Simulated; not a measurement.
# CaTlF3: results and run times by method

The system is a crystal of composition CaTlF3. A run at the HSE06 level (5 atoms, 4×4×4 k mesh) took 53 s, on 4 threads of an Arm Neoverse V2. Every run below took under a minute.

Cell: 5 atoms, space group R3m, edges of 4.459 Å, angles of 89.8°, 17.73 Å³ per atom. Single points with forces and stress, computed with an electronic-structure code. Settings: no spin polarisation.

| Method | Basis | k mesh | Gap (eV) | Pressure (GPa) | Largest force (eV/Å) | Wall time | Hardware | Notes |
| --- | --- | --- | --- | --- | --- | --- | --- | --- |
| PBE | PAW, 420 eV | 4×4×4 | 4.53 | 2.5 | 0.086 | 3.2 s | 4 threads, Arm Neoverse N1 | also fields on a grid |
| r²SCAN | PAW, 500 eV | 6×6×6 | 4.99 | 0.0 | 0.003 | 10 s | 4 threads, Arm Neoverse V2 | also bands on a path |
| HSE06 | PAW, 420 eV | 4×4×4 | 5.69 | 1.5 | 0.039 | 53 s | 4 threads, Arm Neoverse V2 | also bands on a path |
| PBE0 | PAW, 420 eV | 4×4×4 | 6.40 | 1.3 | 0.034 | 50 s | 4 threads, Arm Neoverse V2 | also bands on a path and fields on a grid |

No ratio to PBE is drawn for r²SCAN, HSE06 or PBE0, since the runs differ in hardware and settings. From PBE to HSE06 the gap goes from 4.53 to 5.69 eV.

Starting cell: 5 atoms, space group R3m, edges of 4.530, 4.530 and 4.529 Å, angles of 89.7°, 89.7° and 89.6°, 18.59 Å³ per atom. Relaxations of cell and atoms, run with an electronic-structure code. Settings: a 6×6×6 k mesh; no spin polarisation. Hardware for each run: 4 threads of an Arm Neoverse V2.

| Method | Basis | Relaxed volume (Å³/atom) | Gap (eV) | Wall time |
| --- | --- | --- | --- | --- |
| LDA | PAW, 420 eV | 16.60 | 4.28 | 27 s |
| r²SCAN | PAW, 500 eV | 17.73 | 4.99 | 50 s |

No cost ratio is given, since the runs differ in settings.

The HSE06 run was launched with `dft run input.yaml --threads 4 --pin off --max-ram 5529MiB --backend cpu --events-out ev --progress --plain --runs-dir out`.

Each time is the wall time of a single run on a shared host, where other jobs can slow it. The program was a development build of December 2026, and later builds may differ in speed. Gaps are read on the k mesh, which can miss the band edges. Results belong to these settings; their convergence is not shown here.
